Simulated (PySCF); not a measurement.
# Timings for C3H6S2: PBE, ωB97X and more

C3H6S2 has 11 atoms, and is taken here with a charge of −1 and with spin multiplicity 2. A run at the ωB97X-D3(BJ)/ma-def2-TZVP level (223 basis functions) needed 41 s in PySCF, on 1 thread of an Intel Xeon Platinum 8488C (Sapphire Rapids). Every run below took under a minute.

Neighbour distances: S–S 2.13 Å, C–S 1.82 to 1.83 Å, C–C 1.52 Å, C–H 1.10 Å. Single points, run with PySCF 2.14.0 (with in-house routines). Settings: unrestricted; density fitting. Hardware for each run: 1 thread of an Intel Xeon Platinum 8488C (Sapphire Rapids).

| Method | Basis | Energy (hartree) | Wall time |
| --- | --- | --- | --- |
| PBE | ma-def2-TZVP (223 functions) | −913.86912 | 45 s |
| HF | 6-311++G(2d,2p) (211 functions) | −912.16986 | 5.9 s |
| ωB97X-D3(BJ) | ma-def2-TZVP (223 functions) | −914.44827 | 41 s |

On like hardware and at like settings, ωB97X-D3(BJ)/ma-def2-TZVP took about 0.90 times as long as PBE/ma-def2-TZVP. A ratio under one can come from fewer iterations or a quieter host. The highest filled level lies above zero in at least one run, where the extra charge is then held only by the finite basis.

Each time is the wall time of a single run on a shared host, where other jobs can slow it. The results hold for the settings shown, and need not be converged.
